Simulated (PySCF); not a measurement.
# C5H9N3 at 3 levels of theory: results, times and hardware

C5H9N3 (SMILES CCc1cnn(C)n1) has 17 atoms, and is taken here as neutral and with spin multiplicity 1. An NMR calculation at the PBE0/pcSseg-1 level (181 basis functions) needed 24 s in PySCF, on 1 thread of an Intel Xeon Platinum 8488C (Sapphire Rapids). Every run below took under a minute.

Neighbour distances: N–N 1.31 Å, C–N 1.32 to 1.43 Å, C–C 1.40 to 1.53 Å, C–H 1.07 to 1.09 Å. NMR calculations, computed with PySCF 2.14.0 (with in-house routines). Settings: density fitting.

| Method | Basis | Mean C shielding (ppm) | Mean H shielding (ppm) | HOMO–LUMO gap (eV) | Wall time | Hardware | Notes |
| --- | --- | --- | --- | --- | --- | --- | --- |
| BP86 | pcSseg-1 (181 functions) | 107.1 | 28.48 | 5.26 | 41 s | 1 thread, Arm Neoverse V1 |  |
| CAM-B3LYP | 6-31++G** (198 functions) | 125.0 | 28.64 | 8.91 | 51 s | 1 thread, Arm Neoverse V1 | also field gradients and fields on a grid |
| PBE0 | pcSseg-1 (181 functions) | 111.3 | 28.46 | 7.36 | 24 s | 1 thread, Intel Xeon Platinum 8488C (Sapphire Rapids) | also field gradients |

No ratio to BP86/pcSseg-1 is drawn for CAM-B3LYP/6-31++G** or PBE0/pcSseg-1, since the runs differ in hardware or settings.

Each time is the wall time of a single run on a shared host, where other jobs can slow it. Results belong to these settings; their convergence is not shown here.
